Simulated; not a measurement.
W7 at 6 levels of theory: results, times and hardware

W7 has 7 atoms, and is taken here as neutral and with spin multiplicity 1. A run at the MP2/def2-TZVP level (280 basis functions) finished in 1.9 min, on 4 threads of an Arm Neoverse V1, building on an earlier run. Every run below took under five minutes.

Neighbour distances: W–W 2.35 to 3.97 Å. Single points, computed with an electronic-structure code. Settings: def2-TZVP (280 functions); no search from other starts; core potential; started from an earlier run. Each run used 4 threads of an Arm Neoverse V1.

Method     Energy (hartree)  Correlation energy (hartree)  HOMO–LUMO gap (eV)  Dipole (D)  Wall time  Notes
PBE-D4     −469.96847        –                             0.25                1.60        15 s       also forces
r²SCAN-D4  −469.80959        –                             0.42                –           25 s
B3LYP-D4   −469.68141        –                             1.15                –           30 s
BHLYP-D4   −468.44152        –                             2.50                –           38 s
PBE0-D4    −469.46569        –                             1.42                –           29 s
MP2        −467.86788        −3.77390                      –                   –           1.9 min    no frozen orbitals

No ratio to PBE-D4 is drawn for the higher levels, since the runs differ in settings.

The MP2 run was launched with:
    dft run in.yaml --threads 4 --pin off --events-out ev --progress --plain --max-ram 4787MiB

Each time is the wall time of a single run on a shared host, where other jobs can slow it. The program was a development build of December 2026, and later builds may differ in speed. Results belong to these settings; their convergence is not shown here.
